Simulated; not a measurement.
Timings for CH2GaMgN: HF and r²SCAN

CH2GaMgN (SMILES [Ga][N+]1=[CH][MgH-]1) has 6 atoms, and is taken here as neutral and with spin multiplicity 1. A run at the r²SCAN-D4/def2-SVP level (88 basis functions) finished in 3.3 s, on 2 threads of an Intel Xeon at 2.5 GHz (Skylake/Cascade Lake). Every run below took under ten seconds.

Neighbour distances include: Ga–N 2.03 Å, Mg–N 2.01 Å, Mg–C 2.04 Å, C–N 1.29 Å. Single points, run with an electronic-structure code. Each run used 2 threads of an Intel Xeon at 2.5 GHz (Skylake/Cascade Lake).

Method     Basis                    Energy (hartree)  HOMO–LUMO gap (eV)  Wall time  Notes
r²SCAN-D4  def2-SVP (88 functions)  −2218.46856       2.81                3.3 s      no search from other starts
HF         STO-3G (39 functions)    −2190.19066       –                   3.3 s

No cost ratio is given, since the runs differ in settings.

The r²SCAN-D4/def2-SVP run was launched with:
    dft run input.yaml --threads 2 --pin off --max-ram 4350MiB --events-out events.jsonl --progress --plain --runs-dir runs

Each time is the wall time of a single run on a shared host, where other jobs can slow it. The program was a development build of December 2026, and later builds may differ in speed. Unless noted, its times include a search for a lower state from other starts. Results belong to these settings; their convergence is not shown here.
